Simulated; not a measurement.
# How long does r²SCAN take for RbP?

The system is a crystal of composition RbP. A run at the r²SCAN level (2 atoms, 12×12×12 k mesh) finished in 23 s, on 1 thread of an Arm Neoverse V2. Every run below took under a minute.

Cell: 2 atoms, space group R-3m, edges of 5.058 Å, angles of 57.8°, 43.43 Å³ per atom. Single points with forces and stress, run with an electronic-structure code. Settings: a 12×12×12 k mesh; no spin polarisation. Each run used 1 thread of an Arm Neoverse V2.

| Method | Basis | Gap (eV) | Pressure (GPa) | Wall time |
| --- | --- | --- | --- | --- |
| PBE | PAW, 420 eV | none | −0.4 | 9.3 s |
| r²SCAN | PAW, 500 eV | none | −0.7 | 23 s |

No ratio is drawn from the two times, since the runs differ in settings.

The r²SCAN run was launched with `dft run input.yaml --threads 1 --pin off --max-ram 2560MiB --backend cpu --events-out ev --progress --plain --runs-dir out`.

Each time is the wall time of a single run on a shared host, where other jobs can slow it. The program was a development build of December 2026, and later builds may differ in speed. The results hold for the settings shown, and need not be converged.
